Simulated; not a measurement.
# The cost of calculations on Ru2P

The system is a crystal of composition Ru2P. A relaxation of cell and atoms at the r²SCAN level (12 atoms, 5×7×4 k mesh) needed 1.9 min, on 4 threads of an Intel Xeon Platinum 8375C (Ice Lake). Every run below took under five minutes.

Starting cell: 12 atoms, space group Pnma, edges of 5.902, 3.859 and 6.896 Å, angles of 90°, 13.09 Å³ per atom. Relaxations of cell and atoms, computed with an electronic-structure code. Settings: a 5×7×4 k mesh; no spin polarisation. Each run used 4 threads of an Intel Xeon Platinum 8375C (Ice Lake).
- PBE (plane waves to 420 eV with PAW (an earlier set)): 66 s; relaxed volume 13.34 Å³/atom, no gap
- PBEsol (plane waves to 420 eV with PAW (an earlier set)): 62 s; relaxed volume 12.91 Å³/atom, no gap
- r²SCAN (plane waves to 500 eV with PAW (an earlier set)): 1.9 min; relaxed volume 13.14 Å³/atom, no gap

No ratio to PBE is drawn for r²SCAN, since the runs differ in settings.

The r²SCAN run was launched with `dft run input.yaml --threads 4 --pin off --max-ram 10240MiB --backend cpu --events-out ev --progress --plain --runs-dir out`.

Times are wall-clock times, each measured once on a host shared with other jobs, which makes it rough. The times of the program are those of a development build of December 2026. The results hold for the settings shown, and need not be converged.
